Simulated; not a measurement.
# Timings for C5H4O3: HF and B3LYP

C5H4O3 (SMILES O=C(O)c1ccco1) has 12 atoms, and is taken here as neutral and with spin multiplicity 3, which need not be its ground state. A run at the B3LYP/6-31G* level (128 basis functions) took 48 s, on 1 thread of an Arm Neoverse V2. Every run below took under a minute.

Neighbour distances: C–O 1.20 to 1.36 Å, C–C 1.36 to 1.46 Å, O–H 0.97 Å, C–H 1.08 Å. Single points, run with an electronic-structure code. Settings: unrestricted. Hardware for each run: 1 thread of an Arm Neoverse V2.

| Method | Basis | Energy (hartree) | Wall time |
| --- | --- | --- | --- |
| HF | 3-21G (80 functions) | −413.80309 | 7.8 s |
| B3LYP | 6-31G* (128 functions) | −418.46069 | 48 s |

No cost ratio is given, since the runs differ in settings. ⟨S²⟩ of the unrestricted determinant reaches 2.26, against 2.00 for a pure spin state.

The B3LYP/6-31G* run was launched with `dft run molecule.yaml --threads 1 --pin off --max-ram 3480MiB --events-out events.jsonl --progress --plain --runs-dir runs`.

Times are wall-clock times, each measured once on a host shared with other jobs, which makes it rough. The times of the program are those of a development build of December 2026. Unless noted, its times include a search for a lower state from other starts. The results hold for the settings shown, and need not be converged.
